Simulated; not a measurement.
# How long does CCSD(T) take for GeNH3OClF?

GeNH3OClF (SMILES O[NH2+][Ge-]([F])[Cl]) has 8 atoms, and is taken here as neutral and with spin multiplicity 1. A run at the CCSD(T)/def2-SVP level (107 basis functions) took 57 s, on 1 thread of an AMD EPYC (Zen 3). Every run below took under a minute.

Neighbour distances include: Ge–Cl 2.32 Å, Ge–F 1.78 Å, Ge–N 2.27 Å, N–O 1.42 Å. Single points, computed with an electronic-structure code. Hardware for each run: 1 thread of an AMD EPYC (Zen 3).

| Method | Basis | Energy (hartree) | Correlation energy (hartree) | Wall time | Notes |
| --- | --- | --- | --- | --- | --- |
| MP2 | def2-TZVPP (225 functions) | −2766.66117 | −1.14190 | 29 s | 17 frozen orbitals |
| CCSD(T) | def2-SVP (107 functions) | −2765.75356 | −0.94884 | 57 s | 17 frozen orbitals |

No ratio is drawn from the two times, since the runs differ in settings.

The CCSD(T)/def2-SVP run was launched with `dft run input.yaml --threads 1 --pin off --max-ram 2610MiB --events-out events.jsonl --progress --plain --runs-dir runs`.

Each time is the wall time of a single run on a shared host, where other jobs can slow it. The times of the program are those of a development build of December 2026. Unless noted, its times include a search for a lower state from other starts. The results hold for the settings shown, and need not be converged.
